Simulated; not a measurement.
# GeH4SCl2 at 2 levels of theory: results, times and hardware

GeH4SCl2 has 8 atoms, and is taken here as neutral and with spin multiplicity 1. A geometry optimisation at the B3LYP/def2-SVP level (106 basis functions) finished in 42 s, on 2 threads of an Intel Xeon Platinum 8488C (Sapphire Rapids). Every run below took under a minute.

Neighbour distances at the start: Ge–Cl 2.17 to 2.18 Å, Ge–H 1.54 Å, S–H 1.35 to 1.38 Å. No bond of normal length joins GeH2Cl2 and H2S, which come within 1.87 Å. Geometry optimisation, run with an electronic-structure code. Settings: def2-SVP (106 functions). B3LYP took 42 s on 2 threads of an Intel Xeon Platinum 8488C (Sapphire Rapids). Result: energy −3397.48859 hartree, dipole 2.47 D.

Neighbour distances at the start: Ge–Cl 2.18 to 2.21 Å, Ge–H 1.53 to 1.55 Å, S–H 1.36 to 1.39 Å. No bond of normal length joins GeH2Cl2 and H2S, which come within 2.57 Å. Geometry optimisation, computed with an electronic-structure code. Settings: def2-SVP (106 functions). PBE-D4 took 19 s on 2 threads of an Arm Neoverse V1. Result: energy −3396.52929 hartree, dipole 1.91 D.

The B3LYP run was launched with `dft run input.yaml --threads 2 --pin off --max-ram 3072MiB --backend cpu --events-out ev --progress --plain --runs-dir out`.

Times are wall-clock times, each measured once on a host shared with other jobs, which makes it rough. The times of the program are those of a development build of December 2026. Unless noted, its times include a search for a lower state from other starts. Results belong to these settings; their convergence is not shown here.
